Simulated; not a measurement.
# The cost of calculations on Pt4Te8

The system is a slab of composition Pt4Te8. A relaxation of the atoms and part of the cell at the r²SCAN level (12 atoms, 12×12×1 k mesh) took 11 min, on 8 threads of an Arm Neoverse V1.

Starting cell: 12 atoms, edges of 4.034, 4.034 and 62.007 Å, angles of 90°, 90° and 120°. Relaxations of the atoms and part of the cell, run with an electronic-structure code. Settings: a 12×12×1 k mesh; no spin polarisation.

| Method | Basis | Gap (eV) | Wall time | Hardware | Notes |
| --- | --- | --- | --- | --- | --- |
| LDA | PAW, 420 eV | none | 3.4 min | 8 threads, Intel Xeon at 2.7 GHz |  |
| PBE | PAW, 420 eV | none | 6.1 min | 8 threads, Intel Xeon at 2.7 GHz | also fields on a grid |
| r²SCAN | PAW, 500 eV | none | 11 min | 8 threads, Arm Neoverse V1 | also fields on a grid |

No ratio to PBE is drawn for r²SCAN, since the runs differ in hardware and settings.

The r²SCAN run was launched with `dft run input.yaml --threads 8 --pin off --max-ram 22528MiB --backend cpu --events-out ev --progress --plain --runs-dir out`.

Times are wall-clock times, each measured once on a host shared with other jobs, which makes it rough. The times of the program are those of a development build of December 2026. Results belong to these settings; their convergence is not shown here.
